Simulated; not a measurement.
# What PBE and HSE06 cost for Si8O16Cl

The system is a supercell of composition Si8O16Cl with a charge of +1 per cell. A run at the HSE06 level (25 atoms, 1×1×1 shifted k mesh) needed 10 s, on 8 threads of an Arm Neoverse V2, building on an earlier run. Every run below took under a minute.

Cell: 25 atoms, edges of 8.726, 8.726 and 7.186 Å, angles of 65.7°, 65.7° and 48.6°, 14.65 Å³ per atom. Single points with forces, computed with an electronic-structure code. Settings: a 1×1×1 shifted k mesh; no spin polarisation. Each run used 8 threads of an Arm Neoverse V2.

| Method | Basis | Gap (eV) | Largest force (eV/Å) | Wall time | Notes |
| --- | --- | --- | --- | --- | --- |
| PBE | PAW (an earlier set), 550 eV | 3.15 | 0.018 | 2.1 s |  |
| r²SCAN | PAW (an earlier set), 500 eV | 3.56 | 0.347 | 2.9 s |  |
| HSE06 | PAW (an earlier set), 420 eV | 4.97 | 0.420 | 10 s | started from an earlier run; also populations and analysis of states |

No ratio to PBE is drawn for r²SCAN or HSE06, since the runs differ in settings. At one k point in this cell, the results of HSE06 may be off.

The HSE06 run was launched with `dft run input.yaml --threads 8 --pin off --max-ram 19783MiB --backend cpu --events-out ev --progress --plain --runs-dir out`.

Times are wall-clock times, each measured once on a shared host, where other jobs can slow it. The times of the program are those of a development build of December 2026. Gaps lie between the cell's highest filled and lowest empty level on the k mesh. The 1×1×1 mesh is coarse, and a denser one would cost more. The results hold for the settings shown, and need not be converged.
